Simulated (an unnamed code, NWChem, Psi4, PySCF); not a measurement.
# How long does CCSD(T) take for SF4?

SF4 (SMILES FS(F)(F)F) has 5 atoms, and is taken here as neutral and with spin multiplicity 1. A run at the CCSD(T)/6-311+G** level (118 basis functions) took 2.0 min in PySCF, on 1 thread of an Intel Xeon at 2.7 GHz.

Neighbour distances: S–F 1.55 to 1.65 Å. Single points, computed with PySCF 2.14.0.

| Method | Basis | Energy (hartree) | Correlation energy (hartree) | HOMO–LUMO gap (eV) | Dipole (D) | Wall time | Hardware | Notes |
| --- | --- | --- | --- | --- | --- | --- | --- | --- |
| PBE | STO-3G (29 functions) | −786.52240 | – | 4.47 | 0.35 | 5.7 s | 1 thread, Arm Neoverse V1 |  |
| SVWN5 | STO-3G (29 functions) | −783.09925 | – | 4.39 | 0.33 | 3.6 s | 1 thread, Arm Neoverse V1 |  |
| r²SCAN | STO-3G (29 functions) | −786.97835 | – | 4.98 | 0.44 | 7.8 s | 1 thread, Arm Neoverse V1 |  |
| HF | STO-3G (29 functions) | −785.00489 | – | 15.46 | 0.65 | 0.87 s | 1 thread, Arm Neoverse V1 |  |
| B3LYP | STO-3G (29 functions) | −787.03416 | – | 6.62 | 0.45 | 5.4 s | 1 thread, Arm Neoverse V1 |  |
| M06-2X | STO-3G (29 functions) | −787.08564 | – | 9.83 | 0.49 | 7.8 s | 1 thread, Arm Neoverse V1 |  |
| PBE0 | STO-3G (29 functions) | −786.63110 | – | 7.14 | 0.44 | 5.1 s | 1 thread, Arm Neoverse V1 |  |
| B2PLYP | STO-3G (29 functions) | −786.46520 | – | – | – | 5.4 s | 1 thread, Arm Neoverse V1 | 9 frozen orbitals |
| MP2 | STO-3G (29 functions) | −785.11024 | −0.10536 | – | – | 0.84 s | 1 thread, Arm Neoverse V1 | 9 frozen orbitals |
| CISD | STO-3G (29 functions) | −785.13385 | −0.12897 | – | – | 0.76 s | 1 thread, Arm Neoverse V1 | 9 frozen orbitals |
| G₀W₀@PBE0 | pcseg-0 (49 functions) | – | – | 13.55 | – | 7.2 s | 1 thread, Arm Neoverse V2 |  |
| CCSD(T) | STO-3G (29 functions) | −785.14593 | −0.14104 | – | – | 0.97 s | 1 thread, Arm Neoverse V1 | 9 frozen orbitals |
| CCSD(T) | 6-311+G** (118 functions) | −796.28588 | −1.02257 | – | – | 2.0 min | 1 thread, Intel Xeon at 2.7 GHz | 9 frozen orbitals |
| CCSDT | STO-3G (29 functions) | −785.14808 | −0.14320 | – | – | 5.7 s | 1 thread, Arm Neoverse V1 | 9 frozen orbitals |
| CCSDT(Q) | STO-3G (29 functions) | −785.14865 | −0.14376 | – | – | 21 s | 1 thread, Arm Neoverse V1 | 9 frozen orbitals |

With matching settings and hardware, PBE0/STO-3G took about 0.89 times as long as PBE/STO-3G, B2PLYP/STO-3G about as long and CCSDT(Q)/STO-3G about 3.7 times. A ratio under one can come from fewer iterations or a quieter host. No ratio to PBE/STO-3G is drawn for some of the others, because of different hardware or settings or a very short run. The GW gap is that between quasiparticle levels. CCSDT(Q)/STO-3G lies 2.72 millihartree below CCSD(T)/STO-3G.

Another geometry was used too. Neighbour distances: S–F 1.59 to 1.67 Å. Single points, run with the unnamed code. Settings: def2-SVP (74 functions). Hardware for each run: 1 thread of an Arm Neoverse V1.

| Method | Energy (hartree) | Correlation energy (hartree) | Notes |
| --- | --- | --- | --- |
| BLYP | −797.00738 | – |  |
| r²SCAN | −796.84293 | – |  |
| HF | −794.68401 | – |  |
| PBE0-D4 | −796.51583 | – |  |
| B2PLYP | −796.59084 | – | 9 frozen orbitals |
| MP2 | −795.59153 | −0.90752 | 9 frozen orbitals |
| RPA@PBE | −795.94116 | −1.32511 | 9 frozen orbitals |
| CCSD(T) | −795.62052 | −0.93650 | 9 frozen orbitals |

MP2 gives 97 % of the correlation energy of CCSD(T).

Neighbour distances: S–F 1.55 to 1.65 Å. Single points, computed with Psi4 1.11. Settings: 6-311+G** (118 functions).

| Method | Energy (hartree) | Correlation energy (hartree) | HOMO–LUMO gap (eV) | Dipole (D) | Hardware | Notes |
| --- | --- | --- | --- | --- | --- | --- |
| PBE | −797.08052 | – | 5.19 | 0.79 | 1 thread, AMD EPYC 7571 | also forces |
| r²SCAN | −797.42255 | – | 5.65 | 0.81 | 1 thread, Intel Xeon 6975P-C (Granite Rapids) | also forces |
| HF | −795.26331 | – | 15.47 | 1.13 | 1 thread, Intel Xeon 6975P-C (Granite Rapids) | also forces |
| PBE0 | −797.08434 | – | 7.79 | 0.90 | 1 thread, Intel Xeon 6975P-C (Granite Rapids) |  |
| B2PLYP | −797.19572 | – | – | – | 1 thread, Intel Xeon Platinum 8375C (Ice Lake) | 9 frozen orbitals; density fitting for correlation |
| MP2 | −796.25601 | −0.99270 | – | – | 1 thread, Intel Xeon 6975P-C (Granite Rapids) | 9 frozen orbitals |
| MP3 | −796.23673 | −0.97342 | – | – | 1 thread, AMD EPYC 7571 | 9 frozen orbitals |
| CCSD | −796.25617 | −0.99286 | – | – | 1 thread, Intel Xeon 6975P-C (Granite Rapids) | 9 frozen orbitals |

MP2 gives 100 % of the correlation energy of CCSD.

The geometry is the same as just above. Single points, computed with NWChem 7.3.0.

| Method | Basis | Energy (hartree) | Correlation energy (hartree) | HOMO–LUMO gap (eV) | Dipole (D) | Hardware | Notes |
| --- | --- | --- | --- | --- | --- | --- | --- |
| PBE | 6-311+G** (118 functions) | −797.08052 | – | – | – | 1 thread, AMD EPYC 9R45 (Zen 5) | also forces |
| r²SCAN | 6-311+G** (118 functions) | −797.42256 | – | 5.65 | 0.81 | 1 thread, AMD EPYC 9R45 (Zen 5) | also forces |
| HF | 6-311+G** (118 functions) | −795.26331 | – | 15.47 | 1.13 | 1 thread, Intel Xeon 6975P-C (Granite Rapids) | also forces |
| PBE0 | 6-311+G** (118 functions) | −797.08434 | – | 7.79 | 0.90 | 1 thread, AMD EPYC 9R45 (Zen 5) | also forces |
| B2PLYP | 6-311+G** (118 functions) | −797.19572 | – | – | – | 1 thread, AMD EPYC 9R45 (Zen 5) | 9 frozen orbitals |
| MP2 | 6-311+G** (118 functions) | −796.25601 | −0.99270 | – | – | 1 thread, Intel Xeon 6975P-C (Granite Rapids) | 9 frozen orbitals; also forces |
| CCSD(T) | def2-SVP (74 functions) | −795.61901 | −0.92880 | – | – | 1 thread, Intel Xeon 6975P-C (Granite Rapids) | 9 frozen orbitals |

The CCSD(T)/6-311+G** run was launched with `OMP_NUM_THREADS=1 python job.py`.

Each time is the wall time of a single run on a shared host, where other jobs can slow it. The unnamed code was a development build of December 2026. Results belong to these settings; their convergence is not shown here.
